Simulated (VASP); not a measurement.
# VHgO3 at 2 levels of theory: results, times and hardware

The system is a crystal of composition VHgO3. A run at the r²SCAN level (5 atoms, 10×10×10 k mesh) needed 9.5 min in VASP, with 1 MPI rank on an AMD EPYC 9R14 (Zen 4). Every run below took under ten minutes.

Cell: 5 atoms, space group Pm-3m, edges of 3.864 Å, angles of 90°, 11.54 Å³ per atom. Single points with populations, run with VASP 6.6.1. Settings: a 10×10×10 k mesh; spin-polarised.

| Method | Basis | Gap (eV) | Pressure (GPa) | Net moment (μB) | Wall time | Hardware | Notes |
| --- | --- | --- | --- | --- | --- | --- | --- |
| PBE+U | PAW (Hg, O, V_sv), 600 eV | none | 4.6 | 0.84 | 1.8 min | 1 MPI rank, Intel Xeon Platinum 8559C (Emerald Rapids) | U = 7 eV on V; also fields on a grid |
| r²SCAN | PAW (Hg, O, V_sv), 660 eV | none | −9.3 | 0.01 | 9.5 min | 1 MPI rank, AMD EPYC 9R14 (Zen 4) |  |

No ratio is drawn from the two times, since the runs differ in hardware and settings. The time of r²SCAN includes a first step with PBE, which took 2.8 min.

Each step of the r²SCAN run was launched with `mpirun -np 1 vasp_std > vasp.out`.

Times are wall-clock times, each measured once on a host shared with other jobs, which makes it rough. The results hold for the settings shown, and need not be converged.
